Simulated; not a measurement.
# CHAlOS at 2 levels of theory: results, times and hardware

CHAlOS (SMILES [OH][Al+][C-]=S) has 5 atoms, and is taken here as neutral and with spin multiplicity 1. A run at the r²SCAN-D4/def2-SVP level (69 basis functions) needed 2.1 s, on 1 thread of an Arm Neoverse V1.

Neighbour distances: C–S 1.58 Å, Al–O 1.65 Å, Al–C 2.03 Å, O–H 0.95 Å. Single points, computed with an electronic-structure code. Each one ran with 1 thread of an Arm Neoverse V1.

| Method | Basis | Energy (hartree) | Wall time | Notes |
| --- | --- | --- | --- | --- |
| r²SCAN-D4 | def2-SVP (69 functions) | −754.07310 | 2.1 s | no search from other starts |
| HF | STO-3G (29 functions) | −743.84032 | 0.16 s |  |

No ratio is drawn from the two times, since the runs differ in settings.

The r²SCAN-D4/def2-SVP run was launched with `dft run input.yaml --threads 1 --pin off --max-ram 2610MiB --events-out events.jsonl --progress --plain --runs-dir runs`.

Times are wall-clock times, each measured once on a shared host, where other jobs can slow it. The program was a development build of December 2026, and later builds may differ in speed. Unless noted, its times include a search for a lower state from other starts. Results belong to these settings; their convergence is not shown here.
